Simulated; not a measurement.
# The cost of calculations on Al7BN8

The system is a periodic cell of composition Al7BN8. A run at the r²SCAN level (96 atoms, 1×1×1 shifted k mesh) finished in 3.2 s, on one NVIDIA GB200 GPU and 8 threads of an Arm Neoverse V2. Every run below took under ten seconds.

Cell: 96 atoms, space group P1, edges of 9.150, 10.552 and 9.773 Å, angles of 90°, 9.83 Å³ per atom. Single point with forces, populations and analysis of states, computed with an electronic-structure code. Settings: plane waves to 500 eV with PAW; a 1×1×1 shifted k mesh; no spin polarisation; symmetry off. r²SCAN took 3.2 s on one NVIDIA GB200 GPU and 8 threads of an Arm Neoverse V2. Result: gap 5.57 eV, largest force 0.333 eV/Å.

Starting cell: 96 atoms, space group P1, edges of 9.135, 10.548 and 9.780 Å, angles of 90°, 9.82 Å³ per atom. Relaxation of the atoms and part of the cell, computed with an electronic-structure code. Further output: populations. Settings: plane waves to 420 eV with PAW; a 1×1×1 shifted k mesh; no spin polarisation; symmetry off. PBEsol took 5.6 s on one NVIDIA GB200 GPU and 8 threads of an Arm Neoverse V2. Result: relaxed volume 9.83 Å³/atom, gap 4.87 eV.

The r²SCAN run was launched with `dft run in.yaml --threads 8 --pin off --max-ram 118750MiB --runs-dir r --events-out ev --progress --plain --backend cuda --devices 0, --max-vram 170GiB`.

Times are wall-clock times, each measured once on a shared host, where other jobs can slow it. Other jobs may have used the GPU too. The times of the program are those of a development build of December 2026. Gaps are read on the k mesh, which can miss the band edges. The results hold for the settings shown, and need not be converged.
